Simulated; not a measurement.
# B2SiHF at 2 levels of theory: results, times and hardware

B2SiHF has 5 atoms, and is taken here as neutral and with spin multiplicity 1. A run at the r²SCAN-D4/def2-SVP level (65 basis functions) needed 0.97 s, on 2 threads of an Arm Neoverse V1. Every run below took under ten seconds.

Neighbour distances: B–Si 1.90 Å, B–F 1.31 Å, B–B 1.49 Å, B–H 1.18 Å. Single points, run with an electronic-structure code. Hardware for each run: 2 threads of an Arm Neoverse V1.
- r²SCAN-D4 (def2-SVP, 65 functions; no search from other starts): 0.97 s; energy −439.25019 hartree
- HF (STO-3G, 25 functions): 0.10 s; energy −432.83617 hartree

No cost ratio is given, since the runs differ in settings.

The r²SCAN-D4/def2-SVP run was launched with `dft run input.yaml --threads 2 --pin off --max-ram 4350MiB --events-out events.jsonl --progress --plain --runs-dir runs`.

Each time is the wall time of a single run on a host shared with other jobs, which makes it rough. The program was a development build of December 2026, and later builds may differ in speed. Unless noted, its times include a search for a lower state from other starts. The results hold for the settings shown, and need not be converged.
